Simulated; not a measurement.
How long does CCSD(T) take for C2H4FNSi?

C2H4FNSi (SMILES FC1=C([SiH3])N1) has 9 atoms, and is taken here as neutral and with spin multiplicity 1. A run at the CCSD(T)/def2-TZVPP level (222 basis functions) took 2.6 min, on 2 threads of an Arm Neoverse V1. Every run below took under five minutes.

Neighbour distances include: Si–C 1.82 Å, C–F 1.30 Å, C–N 1.38 to 1.68 Å, C–C 1.28 Å. Single points, run with an electronic-structure code. Each run used 2 threads of an Arm Neoverse V1.

Method     Basis                       Energy (hartree)  Correlation energy (hartree)  HOMO–LUMO gap (eV)  Dipole (D)  Wall time  Notes
LDA        def2-TZVPP (222 functions)  −519.71782        –                             3.85                –           1.6 s
revPBE-D4  def2-TZVPP (222 functions)  −522.57028        –                             3.98                –           2.8 s
B97M-V     def2-TZVPP (222 functions)  −522.55873        –                             4.53                –           12 s
r²SCAN-D4  def2-TZVPP (222 functions)  −522.53233        –                             4.39                1.29        7.0 s      also forces
HSE06-D4   def2-TZVPP (222 functions)  −522.28634        –                             5.38                –           4.0 s
LC-ωPBE    def2-TZVPP (222 functions)  −522.43154        –                             11.13               –           3.5 s
PBE0-D4    def2-TZVPP (222 functions)  −522.30418        –                             6.16                –           3.7 s
B2PLYP     def2-TZVPP (222 functions)  −522.38934        –                             –                   –           8.0 s      9 frozen orbitals
MP2        def2-QZVPP (418 functions)  −521.81852        −0.95412                      –                   –           28 s       9 frozen orbitals
RPA@PBE    def2-TZVPP (222 functions)  −522.20300        −1.42168                      –                   –           7.0 s      9 frozen orbitals
CCSD(T)    def2-TZVPP (222 functions)  −521.79888        −0.95374                      –                   –           2.6 min    9 frozen orbitals

With matching settings and hardware, B2PLYP/def2-TZVPP took about 4.9 times as long as LDA/def2-TZVPP, RPA@PBE/def2-TZVPP about 4.2 times and CCSD(T)/def2-TZVPP about 94 times. No ratio to LDA/def2-TZVPP is drawn for r²SCAN-D4/def2-TZVPP or MP2/def2-QZVPP, since the runs differ in settings.

The CCSD(T)/def2-TZVPP run was launched with:
    dft run in.yaml --threads 2 --pin off --events-out ev --progress --plain --max-ram 4352MiB

Times are wall-clock times, each measured once on a shared host, where other jobs can slow it. The times of the program are those of a development build of December 2026. Unless noted, its times include a search for a lower state from other starts. The results hold for the settings shown, and need not be converged.
